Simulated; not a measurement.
# How long does r²SCAN take for OsAs2?

The system is a crystal of composition OsAs2. A relaxation of cell and atoms at the r²SCAN level (6 atoms, 6×6×10 k mesh) took 5.3 min, on 1 thread of an Arm Neoverse V2. Every run below took under ten minutes.

Starting cell: 6 atoms, space group Pnnm, edges of 5.474, 6.255 and 3.046 Å, angles of 90°, 17.38 Å³ per atom. Relaxations of cell and atoms, run with an electronic-structure code. Settings: a 6×6×10 k mesh; no spin polarisation.
- PBE (plane waves to 420 eV with PAW): 40 s on 1 thread of an AMD EPYC 9R45 (Zen 5); relaxed volume 17.39 Å³/atom, gap 0.60 eV
- r²SCAN (plane waves to 500 eV with PAW): 5.3 min on 1 thread of an Arm Neoverse V2; relaxed volume 17.06 Å³/atom, gap 0.81 eV

No ratio is drawn from the two times, since the runs differ in hardware and settings.

The r²SCAN run was launched with `dft run input.yaml --threads 1 --pin off --max-ram 2560MiB --backend cpu --events-out ev --progress --plain --runs-dir out`.

Times are wall-clock times, each measured once on a host shared with other jobs, which makes it rough. The times of the program are those of a development build of December 2026. Gaps are read on the k mesh, which can miss the band edges. Results belong to these settings; their convergence is not shown here.
